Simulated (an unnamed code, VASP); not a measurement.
# Timings for SrRhI5: r²SCAN

The system is a crystal of composition SrRhI5. A relaxation of cell and atoms at the r²SCAN+rVV10 level (7 atoms, 6×6×6 k mesh) finished in 4.9 min in the unnamed code, on 4 threads of an Arm Neoverse V1.

Starting cell: 7 atoms, space group Immm, edges of 8.089 Å, angles of 138.8°, 105.7° and 88.7°, 45.94 Å³ per atom. Relaxation of cell and atoms, run with the unnamed code. Settings: plane waves to 500 eV with PAW; a 6×6×6 k mesh; no spin polarisation. r²SCAN+rVV10 took 4.9 min on 4 threads of an Arm Neoverse V1. Result: relaxed volume 47.01 Å³/atom, no gap.

The cell is the same as at the start above. Single point with forces, stress and fields on a grid, run with VASP 6.6.1. Settings: plane waves to 500 eV with PAW (I, Rh_pv, Sr_sv); a 4×4×4 k mesh; no spin polarisation; PBEsol. Result: no gap, pressure 0.0 GPa, largest force 0.023 eV/Å.

The r²SCAN+rVV10 run was launched with `dft run input.yaml --threads 4 --pin off --max-ram 4608MiB --backend cpu --events-out ev --progress --plain --runs-dir out`.

Each time is the wall time of a single run on a host shared with other jobs, which makes it rough. The times of the unnamed code are those of a development build of December 2026. The results hold for the settings shown, and need not be converged.
